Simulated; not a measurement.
# CH8GaSbSi: results and run times by method

CH8GaSbSi (SMILES [CH3][GaH][SiH2][SbH2]) has 12 atoms, and is taken here as neutral and with spin multiplicity 3, which need not be its ground state. A run at the PBE0/def2-SVPD level (178 basis functions) took 20 s, on 2 threads of an Intel Xeon Platinum 8259CL (Cascade Lake). Every run below took under a minute.

Neighbour distances include: Si–Sb 2.67 Å, Ga–Si 2.40 Å, Ga–C 2.00 Å, Sb–H 1.74 to 1.76 Å. Single point, run with an electronic-structure code. Settings: def2-SVPD (178 functions); unrestricted; core potential. PBE0 took 20 s on 2 threads of an Intel Xeon Platinum 8259CL (Cascade Lake). Result: energy −2496.58821 hartree.

Another geometry was used too. Neighbour distances include: Si–Sb 2.59 Å, Ga–Si 2.39 Å, Ga–C 2.04 Å, Sb–H 1.70 to 1.78 Å. Single point, run with an electronic-structure code. Settings: def2-SVP (130 functions); unrestricted; no search from other starts; core potential. r²SCAN-D4 took 6.6 s on 2 threads of an Intel Xeon Platinum 8259CL (Cascade Lake). Result: energy −2497.02815 hartree.

The PBE0/def2-SVPD run was launched with `dft run input.yaml --threads 2 --pin off --max-ram 4350MiB --events-out events.jsonl --progress --plain --runs-dir runs`.

Times are wall-clock times, each measured once on a host shared with other jobs, which makes it rough. The program was a development build of December 2026, and later builds may differ in speed. Unless noted, its times include a search for a lower state from other starts. Results belong to these settings; their convergence is not shown here.
